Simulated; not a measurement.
# GeSiH4F2: results and run times by method

GeSiH4F2 (SMILES [F][GeH]([F])[SiH3]) has 8 atoms, and is taken here as neutral and with spin multiplicity 1. A run at the CCSD(T)/def2-TZVPP level (208 basis functions) took 89 s, on 4 threads of an Arm Neoverse V1.

Neighbour distances: Ge–Si 2.39 Å, Ge–F 1.74 Å, Ge–H 1.54 Å, Si–H 1.48 Å. Single points, run with an electronic-structure code. Hardware for each run: 4 threads of an Arm Neoverse V1.

| Method | Basis | Energy (hartree) | Correlation energy (hartree) | HOMO–LUMO gap (eV) | Dipole (D) | Wall time | Notes |
| --- | --- | --- | --- | --- | --- | --- | --- |
| BLYP-D4 | def2-TZVPP (208 functions) | −2568.80725 | – | 6.07 | – | 1.4 s |  |
| revPBE-D4 | def2-TZVPP (208 functions) | −2568.48372 | – | 6.11 | – | 1.4 s |  |
| B97M-V | def2-TZVPP (208 functions) | −2568.22846 | – | 6.61 | – | 6.5 s |  |
| r²SCAN-D4 | def2-TZVPP (208 functions) | −2568.64575 | – | 6.62 | 3.03 | 3.5 s | also forces |
| HSE06-D4 | def2-TZVPP (208 functions) | −2568.17342 | – | 7.41 | – | 2.5 s |  |
| LC-ωPBE | def2-TZVPP (208 functions) | −2568.29384 | – | 13.01 | – | 1.8 s |  |
| PBE0-D4 | def2-TZVPP (208 functions) | −2568.18811 | – | 8.19 | – | 2.1 s |  |
| PBE-QIDH | def2-TZVPP (208 functions) | −2567.75057 | – | – | – | 3.9 s | 16 frozen orbitals |
| MP2 | def2-QZVPP (393 functions) | −2566.95021 | −1.20041 | – | – | 14 s | 16 frozen orbitals |
| RPA@PBE | def2-TZVPP (208 functions) | −2567.00802 | −1.39722 | – | – | 3.2 s | 16 frozen orbitals |
| CCSD(T) | def2-TZVPP (208 functions) | −2566.62026 | −0.93181 | – | – | 89 s | 16 frozen orbitals |

With matching settings and hardware, PBE-QIDH/def2-TZVPP took about 2.8 times as long as BLYP-D4/def2-TZVPP, RPA@PBE/def2-TZVPP about 2.3 times and CCSD(T)/def2-TZVPP about 63 times. No ratio to BLYP-D4/def2-TZVPP is drawn for r²SCAN-D4/def2-TZVPP or MP2/def2-QZVPP, since the runs differ in settings.

The CCSD(T)/def2-TZVPP run was launched with `dft run in.yaml --threads 4 --pin off --events-out ev --progress --plain --max-ram 10444MiB`.

Times are wall-clock times, each measured once on a shared host, where other jobs can slow it. The program was a development build of December 2026, and later builds may differ in speed. Unless noted, its times include a search for a lower state from other starts. The results hold for the settings shown, and need not be converged.
